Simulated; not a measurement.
What PBE and r²SCAN cost for Ca5Au4

The system is a crystal of composition Ca5Au4. A relaxation of cell and atoms at the r²SCAN level (18 atoms, 4×4×6 k mesh) took 3.6 min, on 4 threads of an Intel Xeon at 2.6 GHz (Ice Lake). Every run below took under five minutes.

Starting cell: 18 atoms, space group P2_1/c, edges of 8.049, 8.060 and 7.720 Å, angles of 90°, 109.2° and 90°, 26.28 Å³ per atom. Relaxations of cell and atoms, run with an electronic-structure code. Settings: a 4×4×6 k mesh; no spin polarisation.

Method  Basis        Relaxed volume (Å³/atom)  Gap (eV)  Wall time  Hardware
PBE     PAW, 420 eV  26.83                     none      4.5 min    4 threads, Arm Neoverse V1
r²SCAN  PAW, 500 eV  26.12                     none      3.6 min    4 threads, Intel Xeon at 2.6 GHz (Ice Lake)

No ratio is drawn from the two times, since the runs differ in hardware and settings.

The r²SCAN run was launched with:
    dft run input.yaml --threads 4 --pin off --max-ram 8192MiB --backend cpu --events-out ev --progress --plain --runs-dir out

Each time is the wall time of a single run on a host shared with other jobs, which makes it rough. The times of the program are those of a development build of December 2026. The results hold for the settings shown, and need not be converged.
